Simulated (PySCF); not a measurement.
# How long does B3LYP take for B2N2H7Cl?

B2N2H7Cl (SMILES Cl[BH-]1[NH2+][BH2-][NH2+]1) has 12 atoms, and is taken here as neutral and with spin multiplicity 1. An NMR calculation at the B3LYP/pcSseg-2 level (285 basis functions) took 38 s in PySCF, on 1 thread of an Arm Neoverse V1. Every run below took under five minutes.

Neighbour distances: B–Cl 1.84 Å, B–N 1.58 to 1.60 Å, N–H 1.02 Å, B–H 1.21 to 1.22 Å. NMR calculations, run with PySCF 2.14.0 (with in-house routines). Settings: pcSseg-2 (285 functions); density fitting. Each run used 1 thread of an Arm Neoverse V1.
- KT2: 70 s; mean H shielding 28.51 ppm, HOMO–LUMO gap 6.14 eV
- PBE: 57 s; mean H shielding 28.57 ppm, HOMO–LUMO gap 6.04 eV
- B3LYP: 38 s; mean H shielding 28.84 ppm, HOMO–LUMO gap 7.60 eV
- PBE0: 34 s; mean H shielding 28.67 ppm, HOMO–LUMO gap 8.15 eV
- ωB97X-D: 46 s; mean H shielding 28.81 ppm, HOMO–LUMO gap 11.76 eV

On like hardware and at like settings, PBE0 took about 0.60 times as long as PBE. A ratio under one can come from fewer iterations or a quieter host.

Times are wall-clock times, each measured once on a host shared with other jobs, which makes it rough. Results belong to these settings; their convergence is not shown here.
